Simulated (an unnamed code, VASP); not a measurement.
Ti2V at 2 levels of theory: results, times and hardware

The system is a crystal of composition Ti2V. A relaxation of cell and atoms at the r²SCAN level (6 atoms, 6×6×4 k mesh) needed 4.6 min in the unnamed code, on 1 thread of an Arm Neoverse V1.

Starting cell: 6 atoms, space group P6_3/mmc, edges of 4.716, 4.716 and 5.716 Å, angles of 90°, 90° and 120°, 18.35 Å³ per atom. Relaxation of cell and atoms, run with the unnamed code. Further output: populations. Settings: plane waves to 500 eV with PAW; a 6×6×4 k mesh; spin-polarised. r²SCAN took 4.6 min on 1 thread of an Arm Neoverse V1. Result: relaxed volume 16.23 Å³/atom, no gap, net moment 0.36 μB.

Another cell: 6 atoms, space group P6_3/mmc, edges of 4.437, 4.437 and 5.403 Å, angles of 90°, 90° and 120°, 15.35 Å³ per atom. Single point with forces, stress and populations, computed with VASP 6.6.1. Settings: plane waves to 500 eV with PAW (Ti_sv, V_sv); a 6×6×4 k mesh; spin-polarised; PBEsol with 1 MPI rank on an Intel Xeon Platinum 8488C (Sapphire Rapids). Result: no gap, pressure −0.1 GPa.

The r²SCAN run was launched with:
    dft run input.yaml --threads 1 --pin off --max-ram 2560MiB --backend cpu --events-out ev --progress --plain --runs-dir out

Times are wall-clock times, each measured once on a shared host, where other jobs can slow it. The times of the unnamed code are those of a development build of December 2026. With spin, its times can include a search for a lower state. Some runs may not have reached the lowest state. The results hold for the settings shown, and need not be converged.
